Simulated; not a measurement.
Nb16B at 3 levels of theory: results, times and hardware

The system is a supercell of composition Nb16B. A run at the r²SCAN level (17 atoms, 3×3×3 k mesh) needed 5.3 s, on one NVIDIA H100 GPU and 2 threads of an AMD EPYC 7R13 (Zen 3).

Cell: 17 atoms, edges of 6.617 Å, angles of 90°, 17.04 Å³ per atom. Single points with forces, run with an electronic-structure code. Settings: a 3×3×3 k mesh; no spin polarisation. Each one ran with one NVIDIA H100 GPU and 2 threads of an AMD EPYC 7R13 (Zen 3).

Method  Basis                         Gap (eV)  Largest force (eV/Å)  Wall time
LDA     PAW (an earlier set), 420 eV  none      0.048                 9.5 s
PBEsol  PAW (an earlier set), 420 eV  none      0.076                 3.0 s
r²SCAN  PAW (an earlier set), 500 eV  none      0.062                 5.3 s

No ratio to LDA is drawn for r²SCAN, since the runs differ in settings.

Times are wall-clock times, each measured once on a host shared with other jobs, which makes it rough. Other jobs may have used the GPU too. The times of the program are those of a development build of December 2026. The results hold for the settings shown, and need not be converged.
